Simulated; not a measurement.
# Timings for Si4NH9: HF and r²SCAN

Si4NH9 (SMILES [SiH2]=N[SiH]([SiH3])[SiH3]) has 14 atoms, and is taken here as neutral and with spin multiplicity 1. A run at the r²SCAN-D4/def2-SVP level (131 basis functions) took 3.6 s, on 2 threads of an Arm Neoverse V2.

Neighbour distances: Si–Si 2.32 Å, Si–N 1.61 to 1.73 Å, Si–H 1.46 to 1.48 Å. Single points, computed with an electronic-structure code. Each run used 2 threads of an Arm Neoverse V2.
- r²SCAN-D4 (def2-SVP, 131 functions; no search from other starts): 3.6 s; energy −1217.55650 hartree, HOMO–LUMO gap 3.28 eV
- HF (STO-3G, 50 functions): 0.28 s; energy −1201.34341 hartree

No cost ratio is given, since the runs differ in settings.

The r²SCAN-D4/def2-SVP run was launched with `dft run input.yaml --threads 2 --pin off --max-ram 4350MiB --events-out events.jsonl --progress --plain --runs-dir runs`.

Each time is the wall time of a single run on a host shared with other jobs, which makes it rough. The times of the program are those of a development build of December 2026. Unless noted, its times include a search for a lower state from other starts. Results belong to these settings; their convergence is not shown here.
